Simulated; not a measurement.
# What CAM-B3LYP and ωB97M-V cost for In5P4H16

In5P4H16 has 25 atoms, and is taken here with a charge of −2 and with spin multiplicity 2. A run at the ωB97M-V/def2-mTZVPP level (368 basis functions) needed 25 s, on one NVIDIA H100 GPU and 2 threads of an AMD EPYC 7R13 (Zen 3). Every run below took under a minute.

Neighbour distances: In–P 2.59 to 2.66 Å, In–H 1.75 to 1.76 Å, P–H 1.43 to 1.44 Å. Single point, computed with an electronic-structure code. Settings: def2-mTZVPP (368 functions); restricted open-shell; no search from other starts; density fitting; core potential. ωB97M-V took 25 s on one NVIDIA H100 GPU and 2 threads of an AMD EPYC 7R13 (Zen 3). Result: energy −2325.36770 hartree.

Another geometry was used too. Neighbour distances: In–P 2.52 to 2.70 Å, In–H 1.70 to 1.83 Å, P–H 1.37 to 1.48 Å. The geometry need not be a minimum. Single point, computed with an electronic-structure code. Settings: def2-TZVP (494 functions); unrestricted; density fitting; core potential. CAM-B3LYP took 32 s on one NVIDIA H100 GPU and 2 threads of an AMD EPYC 7R13 (Zen 3). Result: energy −2325.68388 hartree.

The ωB97M-V/def2-mTZVPP run was launched with `dft run in.yaml --threads 2 --pin off --events-out ev --progress --plain --max-ram 32768MiB --backend cuda --devices 0, --max-vram 18GiB`.

Times are wall-clock times, each measured once on a shared host, where other jobs can slow it. Other jobs may have used the GPU too. The program was a development build of December 2026, and later builds may differ in speed. Unless noted, its times include a search for a lower state from other starts. Results belong to these settings; their convergence is not shown here.
